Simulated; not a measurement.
# The cost of calculations on CHClGe2

CHClGe2 has 5 atoms, and is taken here as neutral and with spin multiplicity 3, which need not be its ground state. A run at the PBE0/def2-TZVPD level (200 basis functions) finished in 19 s, on 2 threads of an Intel Xeon 6975P-C (Granite Rapids).

Neighbour distances: Ge–Cl 2.54 to 2.55 Å, Ge–C 1.87 Å, C–H 1.09 Å. Single point, run with an electronic-structure code. Settings: def2-TZVPD (200 functions); unrestricted. PBE0 took 19 s on 2 threads of an Intel Xeon 6975P-C (Granite Rapids). Result: energy −4652.15222 hartree.

Another geometry was used too. Neighbour distances: Ge–Cl 2.43 Å, Ge–C 1.88 Å, C–H 1.08 Å. Single point, run with an electronic-structure code. Settings: def2-SVP (101 functions); unrestricted; no search from other starts. r²SCAN-D4 took 2.5 s on 2 threads of an Intel Xeon 6975P-C (Granite Rapids). Result: energy −4652.09727 hartree.

The PBE0/def2-TZVPD run was launched with `dft run input.yaml --threads 2 --pin off --max-ram 4350MiB --events-out events.jsonl --progress --plain --runs-dir runs`.

Each time is the wall time of a single run on a host shared with other jobs, which makes it rough. The program was a development build of December 2026, and later builds may differ in speed. Unless noted, its times include a search for a lower state from other starts. The results hold for the settings shown, and need not be converged.
